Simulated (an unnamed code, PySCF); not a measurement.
Timings for CH4O3S: PBE, CCSD(T) and more

CH4O3S has 9 atoms, and is taken here as neutral and with spin multiplicity 1. A run at the CCSD(T)/def2-TZVPD level (239 basis functions) needed 11 min in PySCF, on 2 threads of an AMD EPYC 9R45 (Zen 5).

Neighbour distances: S–O 1.42 to 1.60 Å, C–S 1.76 Å, O–H 0.97 Å, C–H 1.09 Å. Single points, computed with PySCF 2.14.0. Settings: density fitting. Each one ran with 2 threads of an AMD EPYC 9R45 (Zen 5).

Method     Basis                        Energy (hartree)  Correlation energy (hartree)  HOMO–LUMO gap (eV)  Dipole (D)  Wall time  Notes
PBE-D4     def2-TZVPPD (276 functions)  −664.06573        –                             6.64                3.64        9.9 s
SVWN5      def2-TZVPPD (276 functions)  −661.19894        –                             6.80                3.72        7.8 s
r²SCAN-D4  def2-TZVPPD (276 functions)  −664.35923        –                             7.66                3.74        16 s
B3LYP-D4   def2-TZVPPD (276 functions)  −664.53168        –                             8.35                3.83        6.9 s
PBE0-D4    def2-TZVPPD (276 functions)  −664.09226        –                             8.94                3.82        6.9 s
ωB97M-V    def2-TZVPPD (276 functions)  −664.40352        –                             12.12               3.86        39 s
B2PLYP     def2-TZVPPD (276 functions)  −664.20344        –                             –                   –           6.9 s      9 frozen orbitals
MP2        def2-TZVPPD (276 functions)  −663.51317        −1.08398                      –                   –           1.8 s      9 frozen orbitals
CCSD(T)    def2-TZVPD (239 functions)   −663.55808        −1.13130                      –                   –           11 min     9 frozen orbitals

On like hardware and at like settings, r²SCAN-D4/def2-TZVPPD took about 1.6 times as long as PBE-D4/def2-TZVPPD, ωB97M-V/def2-TZVPPD about 4.0 times and B2PLYP/def2-TZVPPD about 0.70 times. A ratio under one can come from fewer iterations or a quieter host. No ratio to PBE-D4/def2-TZVPPD is drawn for MP2/def2-TZVPPD or CCSD(T)/def2-TZVPD, because of different settings or a very short run.

Neighbour distances at the start: S–O 1.47 to 1.67 Å, C–S 1.80 Å, O–H 0.98 Å, C–H 1.10 to 1.11 Å. Geometry optimisations, computed with the unnamed code.

Method     Basis                       Energy (hartree)  Dipole (D)
PBE-D4     def2-SVP (94 functions)     −663.54199        3.23
r²SCAN-D4  def2-TZVPP (222 functions)  −664.35697        3.73
B3LYP-D4   def2-TZVPP (222 functions)  −664.52922        3.74

No ratio to PBE-D4/def2-SVP is drawn for r²SCAN-D4/def2-TZVPP or B3LYP-D4/def2-TZVPP, since the runs differ in hardware and settings.

The CCSD(T)/def2-TZVPD run was launched with:
    python input.py

Times are wall-clock times, each measured once on a shared host, where other jobs can slow it. The results hold for the settings shown, and need not be converged.
